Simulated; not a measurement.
# B5H9: results and run times by method

B5H9 has 14 atoms, and is taken here with a charge of +1 and with spin multiplicity 2. A run at the PBE0-D4/def2-TZVP level (209 basis functions) took 9.0 s, on 4 threads of an Arm Neoverse V2. Every run below took under a minute.

Neighbour distances: B–B 1.70 to 1.80 Å, B–H 1.20 to 1.36 Å. Single points, run with an electronic-structure code. Settings: def2-TZVP (209 functions); unrestricted; no search from other starts. Each one ran with 4 threads of an Arm Neoverse V2.

| Method | Energy (hartree) | Wall time | Notes |
| --- | --- | --- | --- |
| PBE-D4 | −129.09732 | 11 s | started from an earlier run |
| LC-ωPBE | −129.21440 | 7.0 s | started from an earlier run |
| PBE0-D4 | −129.13771 | 9.0 s |  |

No ratio to PBE-D4 is drawn for LC-ωPBE or PBE0-D4, because of different settings or a start from an earlier run.

The PBE0-D4 run was launched with `dft run in.yaml --threads 4 --pin off --events-out ev --progress --plain --max-ram 4787MiB`.

Times are wall-clock times, each measured once on a host shared with other jobs, which makes it rough. The program was a development build of December 2026, and later builds may differ in speed. The results hold for the settings shown, and need not be converged.
